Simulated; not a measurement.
# AlSi3HCl: results and run times by method

AlSi3HCl has 6 atoms, and is taken here as neutral and with spin multiplicity 2. A run at the r²SCAN-D4/def2-SVP level (95 basis functions) took 13 s, on 2 threads of an Arm Neoverse V2. Every run below took under a minute.

Neighbour distances: Al–Cl 2.19 Å, Si–Si 2.26 Å, Al–Si 2.39 to 2.51 Å, Si–H 1.55 Å. Single points, run with an electronic-structure code. Settings: unrestricted. Each run used 2 threads of an Arm Neoverse V2.
- r²SCAN-D4 (def2-SVP, 95 functions; no search from other starts): 13 s; energy −1570.99379 hartree
- HF (STO-3G, 46 functions): 4.5 s; energy −1550.84193 hartree

No ratio is drawn from the two times, since the runs differ in settings. ⟨S²⟩ of the unrestricted determinant reaches 0.92, against 0.75 for a pure spin state.

The r²SCAN-D4/def2-SVP run was launched with `dft run input.yaml --threads 2 --pin off --max-ram 4350MiB --events-out events.jsonl --progress --plain --runs-dir runs`.

Each time is the wall time of a single run on a shared host, where other jobs can slow it. The program was a development build of December 2026, and later builds may differ in speed. Unless noted, its times include a search for a lower state from other starts. Results belong to these settings; their convergence is not shown here.
